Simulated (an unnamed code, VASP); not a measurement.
What r²SCAN cost for CoHO2

The system is a crystal of composition CoHO2. A relaxation of cell and atoms at the r²SCAN level (4 atoms, 12×12×12 k mesh) took 72 s in the unnamed code, on 1 thread of an Arm Neoverse V1.

Starting cell: 4 atoms, space group R-3m, edges of 4.631 Å, angles of 36.3°, 7.80 Å³ per atom. Relaxation of cell and atoms, computed with the unnamed code. Settings: plane waves to 500 eV with PAW; a 12×12×12 k mesh; no spin polarisation. r²SCAN took 72 s on 1 thread of an Arm Neoverse V1. Result: relaxed volume 7.56 Å³/atom, gap 1.72 eV.

The cell is the same as at the start above. Single point with forces, stress and fields on a grid, run with VASP 6.6.1. Settings: plane waves to 600 eV with PAW (Co, H, O); a 9×9×9 k mesh; no spin polarisation. PBE result: gap 0.84 eV, pressure −0.3 GPa, largest force 0.014 eV/Å.

The r²SCAN run was launched with:
    dft run input.yaml --threads 1 --pin off --max-ram 2560MiB --backend cpu --events-out ev --progress --plain --runs-dir out

Times are wall-clock times, each measured once on a host shared with other jobs, which makes it rough. The times of the unnamed code are those of a development build of December 2026. Gaps are read on the k mesh, which can miss the band edges. The results hold for the settings shown, and need not be converged.
